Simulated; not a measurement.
# What PBE and CCSD(T) cost for C3H5B

C3H5B has 9 atoms, and is taken here with a charge of +1 and with spin multiplicity 2. A run at the CCSD(T)/def2-TZVPP level (194 basis functions) finished in 5.9 min, on 2 threads of an Intel Xeon Platinum 8581C (Emerald Rapids).

Neighbour distances: C–C 1.28 to 1.64 Å, B–C 1.48 to 1.93 Å, C–H 1.07 to 1.09 Å, B–H 1.20 Å. Single points, run with an electronic-structure code. Settings: unrestricted. Hardware for each run: 2 threads of an Intel Xeon Platinum 8581C (Emerald Rapids).

| Method | Basis | Energy (hartree) | Correlation energy (hartree) | Wall time | Notes |
| --- | --- | --- | --- | --- | --- |
| PBE-D4 | def2-TZVPP (194 functions) | −141.55573 | – | 3.1 s |  |
| r²SCAN-D4 | def2-TZVPP (194 functions) | −141.66437 | – | 7.5 s |  |
| B3LYP-D4 | def2-TZVPP (194 functions) | −141.76366 | – | 3.8 s |  |
| PBE0-D4 | def2-TZVPP (194 functions) | −141.56963 | – | 3.9 s |  |
| ωB97M-V | def2-TZVPP (194 functions) | −141.67327 | – | 17 s |  |
| B2PLYP | def2-TZVPP (194 functions) | −141.60515 | – | 8.5 s | 4 frozen orbitals |
| MP2 | def2-QZVPP (378 functions) | −141.37455 | −0.56818 | 37 s | 4 frozen orbitals |
| CCSD(T) | def2-TZVPP (194 functions) | −141.40202 | −0.60217 | 5.9 min | 4 frozen orbitals |

No ratio to PBE-D4/def2-TZVPP is drawn for the higher levels, because of different settings or searches for a lower state.

The CCSD(T)/def2-TZVPP run was launched with `dft run in.yaml --threads 2 --pin off --events-out ev --progress --plain --max-ram 4352MiB`.

Times are wall-clock times, each measured once on a shared host, where other jobs can slow it. The program was a development build of December 2026, and later builds may differ in speed. Unless noted, its times include a search for a lower state from other starts. Results belong to these settings; their convergence is not shown here.
